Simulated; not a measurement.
What PBE and CCSD(T) cost for C4H11Ge

C4H11Ge has 16 atoms, and is taken here as neutral and with spin multiplicity 2. A run at the CCSD(T)/def2-SVP level (143 basis functions) took 67 s, on 8 threads of an Arm Neoverse V1. Every run below took under five minutes.

Neighbour distances: Ge–C 1.93 Å, C–C 1.51 to 1.54 Å, Ge–H 1.54 Å, C–H 1.10 to 1.11 Å. Single points, computed with an electronic-structure code. Settings: def2-SVP (143 functions); unrestricted. Each one ran with 8 threads of an Arm Neoverse V1.

Method   Energy (hartree)  Correlation energy (hartree)  Wall time  Notes
PBE      −2235.05150       –                             1.6 s
SVWN5    −2230.92239       –                             0.87 s
r²SCAN   −2235.49967       –                             3.6 s
HF       −2232.81903       –                             1.1 s
B3LYP    −2235.65720       –                             2.2 s
PBE0-D4  −2235.15881       –                             2.1 s
ωB97M-V  −2235.37506       –                             7.8 s
B2PLYP   −2235.02716       –                             2.8 s      13 frozen orbitals
MP2      −2233.60699       −0.78796                      1.4 s      13 frozen orbitals
RPA@PBE  −2234.08762       −1.32128                      3.6 s      13 frozen orbitals
CCSD(T)  −2233.69960       −0.88057                      67 s       13 frozen orbitals

No ratio to PBE is drawn for the higher levels, because of different settings or searches for a lower state. MP2 gives 89 % of the correlation energy of CCSD(T).

The CCSD(T) run was launched with:
    dft run job.yaml --threads 8 --pin off --max-ram 17400MiB --events-out events.jsonl --progress --plain --runs-dir runs

Times are wall-clock times, each measured once on a host shared with other jobs, which makes it rough. The program was a development build of December 2026, and later builds may differ in speed. Unless noted, its times include a search for a lower state from other starts. Results belong to these settings; their convergence is not shown here.
